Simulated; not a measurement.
Timings for FeIr: PBE and r²SCAN

The system is a crystal of composition FeIr. A relaxation of cell and atoms at the r²SCAN level (2 atoms, 18×18×18 k mesh) took 7.5 min, on 1 thread of an Arm Neoverse V2.

Starting cell: 2 atoms, space group R-3m, edges of 4.530 Å, angles of 34.9°, 13.58 Å³ per atom. Relaxations of cell and atoms, run with an electronic-structure code. Further output: populations. Settings: spin-polarised.

Method  Basis        k mesh    Relaxed volume (Å³/atom)  Gap (eV)  Net moment (μB)  Wall time  Hardware                                               Notes
PBE     PAW, 420 eV  18×18×18  13.30                     none      2.60             69 s       2 threads, Intel Xeon Platinum 8581C (Emerald Rapids)  also fields on a grid
r²SCAN  PAW, 500 eV  18×18×18  13.55                     none      3.64             7.5 min    1 thread, Arm Neoverse V2
r²SCAN  PAW, 500 eV  24×24×24  13.54                     none      3.61             25 min     1 thread, virtual AMD Turin (Zen 5)

No ratio to PBE is drawn for r²SCAN (18×18×18 mesh) or r²SCAN (24×24×24 mesh), since the runs differ in hardware and settings.

The r²SCAN (18×18×18 mesh) run was launched with:
    dft run input.yaml --threads 1 --pin off --max-ram 2560MiB --backend cpu --events-out ev --progress --plain --runs-dir out

Times are wall-clock times, each measured once on a host shared with other jobs, which makes it rough. The program was a development build of December 2026, and later builds may differ in speed. With spin, its times can include a search for a lower state. Some runs may not have reached the lowest state. Results belong to these settings; their convergence is not shown here.
